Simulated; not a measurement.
# K3ScBr6: results and run times by method

The system is a crystal of composition K3ScBr6. A relaxation of cell and atoms at the r²SCAN level (10 atoms, 4×4×4 k mesh) finished in 97 s, on 1 thread of an Arm Neoverse V1. Every run below took under five minutes.

Starting cell: 10 atoms, space group Fm-3m, edges of 8.059 Å, angles of 60°, 37.01 Å³ per atom. Relaxations of cell and atoms, run with an electronic-structure code. Settings: a 4×4×4 k mesh; no spin polarisation.
- PBE (plane waves to 420 eV with PAW; also fields on a grid): 21 s on 1 thread of an AMD EPYC 9R45 (Zen 5); relaxed volume 38.33 Å³/atom, gap 3.24 eV
- PBEsol (plane waves to 420 eV with PAW; also fields on a grid): 30 s on 2 threads of an Arm Neoverse V2; relaxed volume 36.02 Å³/atom, gap 3.27 eV
- r²SCAN (plane waves to 500 eV with PAW): 97 s on 1 thread of an Arm Neoverse V1; relaxed volume 37.00 Å³/atom, gap 3.69 eV

No ratio to PBE is drawn for r²SCAN, since the runs differ in hardware and settings.

The r²SCAN run was launched with `dft run input.yaml --threads 1 --pin off --max-ram 2560MiB --backend cpu --events-out ev --progress --plain --runs-dir out`.

Each time is the wall time of a single run on a host shared with other jobs, which makes it rough. The times of the program are those of a development build of December 2026. Gaps are read on the k mesh, which can miss the band edges. The results hold for the settings shown, and need not be converged.
